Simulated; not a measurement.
# How long does CCSDT(Q) take for ZrS?

ZrS has 2 atoms, and is taken here as neutral and with spin multiplicity 7, which need not be its ground state. A run at the CCSDT(Q)/def2-TZVPP level (98 basis functions) took 66 s, on one NVIDIA H100 GPU and 2 threads of an AMD EPYC 7R13 (Zen 3). Every run below took under five minutes.

Neighbour distances: Zr–S 2.45 Å. Single points, run with an electronic-structure code. Settings: unrestricted; core potential.

| Method | Basis | Energy (hartree) | Correlation energy (hartree) | Wall time | Hardware | Notes |
| --- | --- | --- | --- | --- | --- | --- |
| PBE | def2-TZVPP (98 functions) | −444.82988 | – | 14 s | 1 × NVIDIA H100 + 2 threads, AMD EPYC 7R13 (Zen 3) |  |
| r²SCAN | def2-TZVPP (98 functions) | −444.99086 | – | 21 s | 1 × NVIDIA H100 + 2 threads, AMD EPYC 7R13 (Zen 3) |  |
| HF | def2-TZVPP (98 functions) | −443.90934 | – | 16 s | 1 thread, AMD EPYC 7R13 (Zen 3) |  |
| B3LYP | def2-TZVPP (98 functions) | −445.01829 | – | 6.0 s | 1 × NVIDIA H100 + 2 threads, AMD EPYC 7R13 (Zen 3) |  |
| PBE0 | def2-TZVPP (98 functions) | −444.84476 | – | 8.0 s | 1 × NVIDIA H100 + 2 threads, AMD EPYC 7R13 (Zen 3) |  |
| ωB97M-V | def2-TZVPP (98 functions) | −444.87397 | – | 12 s | 1 × NVIDIA H100 + 2 threads, AMD EPYC 7R13 (Zen 3) |  |
| B2PLYP | def2-TZVPP (98 functions) | −444.69788 | – | 10 s | 1 × NVIDIA H100 + 2 threads, AMD EPYC 7R13 (Zen 3) | 9 frozen orbitals |
| RPA@PBE | def2-TZVPP (98 functions) | −444.24922 | −0.36396 | 13 s | 1 × NVIDIA H100 + 2 threads, AMD EPYC 7R13 (Zen 3) | 9 frozen orbitals |
| CCSD(T) | def2-TZVPP (98 functions) | −444.10822 | −0.19887 | 39 s | 1 × NVIDIA H100 + 2 threads, AMD EPYC 7R13 (Zen 3) | 9 frozen orbitals |
| CCSD(T) | def2-QZVPP (151 functions) | −444.13448 | −0.21279 | 43 s | 1 × NVIDIA H100 + 2 threads, AMD EPYC 7R13 (Zen 3) | 9 frozen orbitals |
| CCSDT(Q) | def2-TZVPP (98 functions) | −444.11007 | −0.20072 | 66 s | 1 × NVIDIA H100 + 2 threads, AMD EPYC 7R13 (Zen 3) | 9 frozen orbitals |

No ratio to PBE/def2-TZVPP is drawn for the higher levels, because of different settings or searches for a lower state. CCSDT(Q)/def2-TZVPP lies 1.85 millihartree below CCSD(T)/def2-TZVPP. A busy host probably lengthened the runs of B3LYP/def2-TZVPP and PBE0/def2-TZVPP.

The CCSDT(Q)/def2-TZVPP run was launched with `dft run in.yaml --threads 2 --pin off --events-out ev --progress --plain --max-ram 24576MiB --backend cuda --devices 0, --max-vram 18GiB`.

Times are wall-clock times, each measured once on a host shared with other jobs, which makes it rough. Other jobs may have used the GPU too. The program was a development build of December 2026, and later builds may differ in speed. Unless noted, its times include a search for a lower state from other starts. Results belong to these settings; their convergence is not shown here.
